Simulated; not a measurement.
# The cost of calculations on Li5TiAs3

The system is a crystal of composition Li5TiAs3. A run at the r²SCAN level (18 atoms, 5×5×4 k mesh) took 2.3 min, on 1 thread of an Intel Xeon Platinum 8488C (Sapphire Rapids).

Cell: 18 atoms, space group C2/c, edges of 7.415, 7.415 and 8.515 Å, angles of 106.7°, 106.7° and 48.4°, 18.47 Å³ per atom. Single points with forces, stress, populations and field gradients, computed with an electronic-structure code. Settings: a 5×5×4 k mesh; no spin polarisation. Each run used 1 thread of an Intel Xeon Platinum 8488C (Sapphire Rapids).
- PBE (plane waves to 420 eV with PAW; also fields on a grid): 81 s; gap 0.61 eV, pressure −0.5 GPa, largest force 0.057 eV/Å
- r²SCAN (plane waves to 500 eV with PAW): 2.3 min; gap 0.79 eV, pressure −1.0 GPa, largest force 0.181 eV/Å

No cost ratio is given, since the runs differ in settings.

The r²SCAN run was launched with `dft run input.yaml --threads 1 --pin off --max-ram 2560MiB --backend cpu --events-out ev --progress --plain --runs-dir out`.

Times are wall-clock times, each measured once on a shared host, where other jobs can slow it. The times of the program are those of a development build of December 2026. Gaps are read on the k mesh, which can miss the band edges. Results belong to these settings; their convergence is not shown here.
